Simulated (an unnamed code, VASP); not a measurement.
# How long does HSE06 take for Hg5Cd3Te8?

The system is an interface cell of composition Hg5Cd3Te8. A run at the HSE06 level (16 atoms, 4×4×1 k mesh) took 18 s in the unnamed code, on one NVIDIA GB200 GPU and 8 threads of an Arm Neoverse V2.

Cell: 16 atoms, edges of 4.589, 4.589 and 26.084 Å, angles of 90°. Single points with forces, populations and analysis of states, run with the unnamed code. Settings: a 4×4×1 k mesh; no spin polarisation. Each one ran with one NVIDIA GB200 GPU and 8 threads of an Arm Neoverse V2.
- r²SCAN (plane waves to 500 eV with PAW): 2.9 s; gap 0.08 eV, largest force 0.022 eV/Å
- HSE06 (plane waves to 420 eV with PAW): 18 s; gap 0.46 eV, largest force 0.026 eV/Å

No cost ratio is given, since the runs differ in settings.

The cell is the same as above. Single points with forces and stress, computed with VASP 6.6.1. Settings: no spin polarisation.
- PBEsol (plane waves to 400 eV with PAW (Cd, Hg, Te); 6×6×1 mesh): no gap, largest force 0.002 eV/Å
- r²SCAN (plane waves to 440 eV with PAW (Cd, Hg, Te); 4×4×1 mesh): gap 0.08 eV, largest force 0.014 eV/Å

The HSE06 run was launched with `dft run in.yaml --threads 8 --pin off --max-ram 118750MiB --runs-dir r --events-out ev --progress --plain --backend cuda --devices 0, --max-vram 170GiB`.

Each time is the wall time of a single run on a host shared with other jobs, which makes it rough. Other jobs may have used the GPU too. The times of the unnamed code are those of a development build of December 2026. Gaps lie between the cell's highest filled and lowest empty level on the k mesh. The results hold for the settings shown, and need not be converged.
